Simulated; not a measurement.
The cost of calculations on In8N8H22

In8N8H22 has 38 atoms, and is taken here as neutral and with spin multiplicity 1. A run at the PBE0-D4/def2-TZVP level (780 basis functions) finished in 13 s, on one NVIDIA H100 GPU and 2 threads of an AMD EPYC 7R13 (Zen 3), building on an earlier run. Every run below took under a minute.

Neighbour distances: In–N 2.17 to 2.27 Å, In–H 1.74 to 1.76 Å, N–H 1.03 to 1.04 Å. Single points, run with an electronic-structure code. Settings: def2-TZVP (780 functions); no search from other starts; density fitting; core potential; started from an earlier run. Hardware for each run: one NVIDIA H100 GPU and 2 threads of an AMD EPYC 7R13 (Zen 3).

Method     Energy (hartree)  HOMO–LUMO gap (eV)  Dipole (D)  Wall time  Notes
PBE-D4     −1972.31386       4.01                0.41        10 s       also forces
r²SCAN-D4  −1973.16834       4.47                –           10 s
PBE0-D4    −1972.33316       6.02                0.37        13 s       also forces

No ratio to PBE-D4 is drawn for r²SCAN-D4 or PBE0-D4, because of different settings or a start from an earlier run.

The PBE0-D4 run was launched with:
    dft run in.yaml --threads 2 --pin off --events-out ev --progress --plain --max-ram 22528MiB --backend cuda --devices 0, --max-vram 18GiB

Each time is the wall time of a single run on a host shared with other jobs, which makes it rough. Other jobs may have used the GPU too. The program was a development build of December 2026, and later builds may differ in speed. The results hold for the settings shown, and need not be converged.
